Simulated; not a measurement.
# What PBE and CCSD(T) cost for C2H8BNS

C2H8BNS has 13 atoms, and is taken here as neutral and with spin multiplicity 1. A run at the CCSD(T)/def2-TZVPP level (278 basis functions) needed 94 s, on 8 threads of a virtual AMD Turin. Every run below took under five minutes.

Neighbour distances include: B–S 2.13 Å, C–N 1.43 to 1.44 Å, B–N 1.43 Å, B–C 1.63 Å. The geometry comes from a search for a transition state. Single points, computed with an electronic-structure code. Each one ran with 8 threads of a virtual AMD Turin.

| Method | Basis | Energy (hartree) | Correlation energy (hartree) | HOMO–LUMO gap (eV) | Wall time | Notes |
| --- | --- | --- | --- | --- | --- | --- |
| LDA | def2-TZVPP (278 functions) | −555.96981 | – | – | 1.5 s |  |
| PBE-D4 | def2-TZVPP (278 functions) | −558.44917 | – | – | 2.1 s |  |
| B97M-V | def2-TZVPP (278 functions) | −558.72867 | – | – | 5.0 s |  |
| r²SCAN-D4 | def2-TZVPP (278 functions) | −558.70546 | – | – | 3.0 s |  |
| HF | STO-3G (37 functions) | −550.63266 | – | – | 0.30 s |  |
| B3LYP-D4 | def2-TZVPP (278 functions) | −558.86808 | – | – | 2.7 s |  |
| PBE0-D4 | def2-TZVPP (278 functions) | −558.49905 | – | 6.14 | 2.7 s |  |
| ωB97M-V | def2-TZVPP (278 functions) | −558.71409 | – | – | 5.5 s |  |
| B2PLYP | def2-TZVPP (278 functions) | −558.54442 | – | – | 4.8 s | 9 frozen orbitals |
| MP2 | def2-QZVPP (538 functions) | −557.98435 | −0.93651 | – | 18 s | 9 frozen orbitals |
| RPA@PBE | def2-TZVPP (278 functions) | −558.43188 | −1.45835 | – | 4.5 s | 9 frozen orbitals |
| CCSD(T) | def2-TZVPP (278 functions) | −557.99457 | −0.96572 | – | 94 s | 9 frozen orbitals |

With matching settings and hardware, B2PLYP/def2-TZVPP took about 2.3 times as long as PBE-D4/def2-TZVPP, RPA@PBE/def2-TZVPP about 2.1 times and CCSD(T)/def2-TZVPP about 44 times. No ratio to PBE-D4/def2-TZVPP is drawn for MP2/def2-QZVPP, since the runs differ in settings.

The CCSD(T)/def2-TZVPP run was launched with `dft run in.yaml --threads 8 --pin off --events-out ev --progress --plain --max-ram 19148MiB`.

Times are wall-clock times, each measured once on a shared host, where other jobs can slow it. The times of the program are those of a development build of December 2026. Unless noted, its times include a search for a lower state from other starts. Results belong to these settings; their convergence is not shown here.
